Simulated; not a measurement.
# The cost of calculations on C8H17N3Ti

C8H17N3Ti has 29 atoms, and is taken here with a charge of +1 and with spin multiplicity 2. A run at the PBE0/def2-TZVP level (488 basis functions) took 13 s, on one NVIDIA H100 GPU and 11 threads of an AMD EPYC 7R13 (Zen 3).

Neighbour distances include: Ti–N 1.91 Å, Ti–C 2.34 to 2.41 Å, C–N 1.44 Å, C–C 1.41 to 1.49 Å. Single points, run with an electronic-structure code. Settings: unrestricted.

| Method | Basis | Energy (hartree) | Wall time | Hardware | Notes |
| --- | --- | --- | --- | --- | --- |
| B97 | def2-mTZVPP (342 functions) | −1328.54057 | 8.5 s | 1 × NVIDIA H100 + 11 threads, AMD EPYC 7R13 (Zen 3) |  |
| CAM-B3LYP-D4 | STO-3G (90 functions) | −1313.85321 | 4.0 s | 11 threads, AMD EPYC 7R13 (Zen 3) |  |
| PBE0 | def2-TZVP (488 functions) | −1328.05124 | 13 s | 1 × NVIDIA H100 + 11 threads, AMD EPYC 7R13 (Zen 3) | also forces |

No ratio to B97/def2-mTZVPP is drawn for CAM-B3LYP-D4/STO-3G or PBE0/def2-TZVP, since the runs differ in hardware or settings.

The PBE0/def2-TZVP run was launched with `dft run in.yaml --threads 11 --pin off --events-out ev --progress --plain --max-ram 120832MiB --backend cuda --devices 0, --max-vram 75GiB`.

Times are wall-clock times, each measured once on a shared host, where other jobs can slow it. The program was a development build of December 2026, and later builds may differ in speed. Unless noted, its times include a search for a lower state from other starts. Results belong to these settings; their convergence is not shown here.
